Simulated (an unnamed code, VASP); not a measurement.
# ZnS2: results and run times by method

The system is a crystal of composition ZnS2. A relaxation of cell and atoms at the r²SCAN level (3 atoms, 14×14×14 k mesh) needed 20 min in VASP, with 1 MPI rank on an Intel Xeon Platinum 8259CL (Cascade Lake).

Starting cell: 3 atoms, space group Fm-3m, edges of 4.191 Å, angles of 60°, 17.35 Å³ per atom. Relaxation of cell and atoms, computed with VASP 6.6.1. Settings: plane waves to 600 eV with PAW (S, Zn); a 14×14×14 k mesh; no spin polarisation. r²SCAN took 20 min with 1 MPI rank on an Intel Xeon Platinum 8259CL (Cascade Lake). Result: relaxed volume 18.14 Å³/atom, no gap.

The time of r²SCAN includes a first step with PBE, which took 71 s.

Starting cell: 3 atoms, space group Fm-3m, edges of 4.138 Å, angles of 60°, 16.70 Å³ per atom. Relaxation of cell and atoms, computed with the unnamed code. Settings: plane waves to 420 eV with PAW; a 6×6×6 k mesh; no spin polarisation; PBE. Result: relaxed volume 18.39 Å³/atom, no gap.

Each step of the r²SCAN run was launched with `mpirun -np 1 vasp_std > vasp.out`.

Times are wall-clock times, each measured once on a shared host, where other jobs can slow it. Results belong to these settings; their convergence is not shown here.
